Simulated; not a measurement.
# GaSiH3Te: results and run times by method

GaSiH3Te has 6 atoms, and is taken here as neutral and with spin multiplicity 1. A run at the CCSD(T)/def2-TZVP level (153 basis functions) needed 42 s, on 2 threads of an Arm Neoverse V2.

Neighbour distances include: Ga–Te 3.12 Å, Si–Te 2.60 Å, Ga–Si 2.60 Å, Te–H 1.67 Å. Single points, run with an electronic-structure code. Settings: core potential. Hardware for each run: 2 threads of an Arm Neoverse V2.

| Method | Basis | Energy (hartree) | Correlation energy (hartree) | HOMO–LUMO gap (eV) | Dipole (D) | Wall time | Notes |
| --- | --- | --- | --- | --- | --- | --- | --- |
| PBE0 | def2-TZVPD (183 functions) | −2483.82503 | – | 3.78 | 1.04 | 6.9 s | also forces |
| CCSD(T) | def2-TZVP (153 functions) | −2481.75311 | −0.81431 | – | – | 42 s | 18 frozen orbitals |

No ratio is drawn from the two times, since the runs differ in settings.

Another geometry was used too. Neighbour distances include: Ga–Te 2.92 Å, Si–Te 2.64 Å, Ga–Si 2.58 Å, Te–H 1.67 Å. Single point, computed with an electronic-structure code. Settings: def2-SVP (91 functions); no search from other starts; core potential. r²SCAN-D4 took 1.6 s on 2 threads of an Arm Neoverse V2. Result: energy −2483.89501 hartree.

The CCSD(T)/def2-TZVP run was launched with `dft run input.yaml --threads 2 --pin off --max-ram 4350MiB --events-out events.jsonl --progress --plain --runs-dir runs`.

Times are wall-clock times, each measured once on a shared host, where other jobs can slow it. The program was a development build of December 2026, and later builds may differ in speed. Unless noted, its times include a search for a lower state from other starts. Results belong to these settings; their convergence is not shown here.
